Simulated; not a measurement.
# How long does HSE06 take for BC215?

The system is a supercell of composition BC215. A run at the HSE06 level (216 atoms, 1×1×1 shifted k mesh) needed 1.8 min, on one NVIDIA H100 GPU and 11 threads of an AMD EPYC 7R13 (Zen 3). Every run below took under five minutes.

Cell: 216 atoms, edges of 10.661 Å, angles of 90°, 5.61 Å³ per atom. Single point with forces, populations and analysis of states, run with an electronic-structure code. Settings: plane waves to 420 eV with PAW; a 1×1×1 shifted k mesh; spin-polarised; symmetry off. HSE06 took 1.8 min on one NVIDIA H100 GPU and 11 threads of an AMD EPYC 7R13 (Zen 3). Result: largest force 0.348 eV/Å.

At one k point in this cell, the results of HSE06 may be off.

Starting cell: 216 atoms, edges of 10.661 Å, angles of 90°, 5.61 Å³ per atom. Its atoms' positions may differ from those above. Relaxation of the atoms, run with an electronic-structure code. Further output: populations. Settings: plane waves to 420 eV with PAW; a 1×1×1 shifted k mesh; spin-polarised; symmetry off. PBEsol took 15 s on one NVIDIA H100 GPU and 11 threads of an AMD EPYC 7R13 (Zen 3). Result: gap 0.03 eV, net moment 0.66 μB.

The HSE06 run was launched with `dft run in.yaml --threads 11 --pin off --max-ram 161500MiB --runs-dir r --events-out ev --progress --plain --backend cuda --devices 0, --max-vram 75GiB`.

Each time is the wall time of a single run on a shared host, where other jobs can slow it. Other jobs may have used the GPU too. The times of the program are those of a development build of December 2026. With spin, its times can include a search for a lower state. Gaps lie between the cell's highest filled and lowest empty level on the k mesh. The results hold for the settings shown, and need not be converged.
